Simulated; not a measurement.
C4H6BFO3: results and run times by method

C4H6BFO3 (SMILES O=CC1(F)COBOC1) has 15 atoms, and is taken here as neutral and with spin multiplicity 1. A run at the r²SCAN-D4/def2-SVP level (156 basis functions) needed 1.9 s, on 4 threads of an Arm Neoverse V2. Every run below took under ten seconds.

Neighbour distances include: C–F 1.38 Å, C–O 1.19 to 1.40 Å, B–O 1.35 Å, C–C 1.52 to 1.54 Å. Single points, run with an electronic-structure code. Each run used 4 threads of an Arm Neoverse V2.

Method     Basis                     Energy (hartree)  Wall time  Notes
r²SCAN-D4  def2-SVP (156 functions)  −505.82079        1.9 s      no search from other starts
HF         STO-3G (51 functions)     −497.15036        0.20 s

No ratio is drawn from the two times, since the runs differ in settings.

The r²SCAN-D4/def2-SVP run was launched with:
    dft run input.yaml --threads 4 --pin off --max-ram 7830MiB --events-out events.jsonl --progress --plain --runs-dir runs

Times are wall-clock times, each measured once on a host shared with other jobs, which makes it rough. The program was a development build of December 2026, and later builds may differ in speed. Unless noted, its times include a search for a lower state from other starts. The results hold for the settings shown, and need not be converged.
